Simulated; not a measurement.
MgCdO2 at 3 levels of theory: results, times and hardware

The system is a crystal of composition MgCdO2. A run at the HSE06 level (4 atoms, 6×6×4 k mesh) took 41 s, on 4 threads of an Arm Neoverse V1. Every run below took under a minute.

Cell: 4 atoms, space group P3m1, edges of 3.394, 3.394 and 5.615 Å, angles of 90°, 90° and 120°, 14.00 Å³ per atom. Single points with forces and stress, computed with an electronic-structure code. Settings: no spin polarisation.

Method  Basis        k mesh   Gap (eV)  Pressure (GPa)  Largest force (eV/Å)  Wall time  Hardware                    Notes
PBE     PAW, 420 eV  12×12×4  0.88      3.7             0.101                 5.3 s      2 threads, Arm Neoverse V1  also bands on a path
r²SCAN  PAW, 500 eV  9×9×4    1.28      0.0             0.003                 7.5 s      2 threads, Arm Neoverse V1
HSE06   PAW, 420 eV  6×6×4    2.25      0.0             0.128                 41 s       4 threads, Arm Neoverse V1  also bands on a path and fields on a grid

No ratio to PBE is drawn for r²SCAN or HSE06, since the runs differ in hardware or settings.

The HSE06 run was launched with:
    dft run input.yaml --threads 4 --pin off --max-ram 5529MiB --backend cpu --events-out ev --progress --plain --runs-dir out

Each time is the wall time of a single run on a shared host, where other jobs can slow it. The program was a development build of December 2026, and later builds may differ in speed. Gaps are read on the k mesh, which can miss the band edges. Results belong to these settings; their convergence is not shown here.
